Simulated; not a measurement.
CHS2Sb: results and run times by method

CHS2Sb (SMILES C1=[S]=[Sb][S]1) has 5 atoms, and is taken here as neutral and with spin multiplicity 1. A run at the CCSD(T)/def2-TZVP level (161 basis functions) finished in 86 s, on 2 threads of an Intel Xeon at 2.5 GHz (Skylake/Cascade Lake). Every run below took under five minutes.

Neighbour distances: Sb–S 2.49 Å, C–S 1.69 Å, C–H 1.10 Å. Single points, computed with an electronic-structure code. Settings: core potential. Hardware for each run: 2 threads of an Intel Xeon at 2.5 GHz (Skylake/Cascade Lake).

Method   Basis                       Energy (hartree)  Correlation energy (hartree)  HOMO–LUMO gap (eV)  Dipole (D)  Wall time  Notes
PBE0     def2-TZVPD (194 functions)  −1075.08078       –                             3.19                0.08        16 s       also forces
CCSD(T)  def2-TZVP (161 functions)   −1073.69540       −0.89905                      –                   –           86 s       15 frozen orbitals

No cost ratio is given, since the runs differ in settings.

Another geometry was used too. Neighbour distances: Sb–S 2.48 Å, C–S 1.68 Å, C–H 1.07 Å. Single point, computed with an electronic-structure code. Settings: def2-SVP (81 functions); no search from other starts; core potential. r²SCAN-D4 took 2.6 s on 2 threads of an Intel Xeon at 2.5 GHz (Skylake/Cascade Lake). Result: energy −1075.08911 hartree, HOMO–LUMO gap 1.96 eV.

The CCSD(T)/def2-TZVP run was launched with:
    dft run input.yaml --threads 2 --pin off --max-ram 4350MiB --events-out events.jsonl --progress --plain --runs-dir runs

Times are wall-clock times, each measured once on a shared host, where other jobs can slow it. The program was a development build of December 2026, and later builds may differ in speed. Unless noted, its times include a search for a lower state from other starts. Results belong to these settings; their convergence is not shown here.
